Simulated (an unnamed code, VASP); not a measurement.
# How long does r²SCAN take for LuScBr6?

The system is a crystal of composition LuScBr6. A relaxation of cell and atoms at the r²SCAN+rVV10 level (8 atoms, 4×4×4 k mesh) finished in 4.7 min in the unnamed code, on 4 threads of an Intel Xeon at 2.5 GHz (Skylake/Cascade Lake).

Starting cell: 8 atoms, space group R-3, edges of 7.420 Å, angles of 111.2°, 36.65 Å³ per atom. Relaxation of cell and atoms, computed with the unnamed code. Further output: fields on a grid. Settings: plane waves to 500 eV with PAW; a 4×4×4 k mesh; no spin polarisation. r²SCAN+rVV10 took 4.7 min on 4 threads of an Intel Xeon at 2.5 GHz (Skylake/Cascade Lake). Result: relaxed volume 33.51 Å³/atom, gap 2.65 eV.

Another cell: 8 atoms, space group R-3, edges of 7.200 Å, angles of 55.2°, 29.33 Å³ per atom. Single point with forces and stress, computed with VASP 6.6.1. Settings: plane waves to 520 eV with PAW (Br, Lu, Sc_sv); a 4×4×4 k mesh; no spin polarisation; PBEsol. Result: gap 2.67 eV, pressure 0.1 GPa, largest force 0.017 eV/Å.

The r²SCAN+rVV10 run was launched with `dft run input.yaml --threads 4 --pin off --max-ram 4608MiB --backend cpu --events-out ev --progress --plain --runs-dir out`.

Times are wall-clock times, each measured once on a shared host, where other jobs can slow it. The times of the unnamed code are those of a development build of December 2026. Gaps are read on the k mesh, which can miss the band edges. The results hold for the settings shown, and need not be converged.
